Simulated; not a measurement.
# How long does PBE0 take for SnH3OCl3?

SnH3OCl3 has 8 atoms, and is taken here as neutral and with spin multiplicity 1. A geometry optimisation at the PBE0/def2-SVP level (109 basis functions) finished in 2.2 min, on 2 threads of an Arm Neoverse V1. Every run below took under five minutes.

Neighbour distances at the start include: Sn–Cl 2.33 Å, Sn–O 1.96 Å, Sn–H 1.73 Å, Cl–H 1.33 Å. No bond of normal length joins SnH2OCl2 and HCl, which come within 1.87 Å. Geometry optimisation, computed with an electronic-structure code. Settings: def2-SVP (109 functions); core potential. PBE0 took 2.2 min on 2 threads of an Arm Neoverse V1. Result: energy −1670.99821 hartree, dipole 1.15 D.

Neighbour distances at the start include: Sn–Cl 2.36 to 2.37 Å, Sn–O 1.98 Å, Sn–H 1.71 Å, Cl–H 1.34 Å. No bond of normal length joins SnH2OCl2 and HCl, which come within 2.21 Å. Geometry optimisation, run with an electronic-structure code. Settings: def2-SVP (109 functions); core potential. PBE took 12 s on 4 threads of an Arm Neoverse V2. Result: energy −1670.87952 hartree, dipole 1.32 D.

The PBE0 run was launched with `dft run input.yaml --threads 2 --pin off --max-ram 3072MiB --backend cpu --events-out ev --progress --plain --runs-dir out`.

Each time is the wall time of a single run on a shared host, where other jobs can slow it. The times of the program are those of a development build of December 2026. Unless noted, its times include a search for a lower state from other starts. Results belong to these settings; their convergence is not shown here.
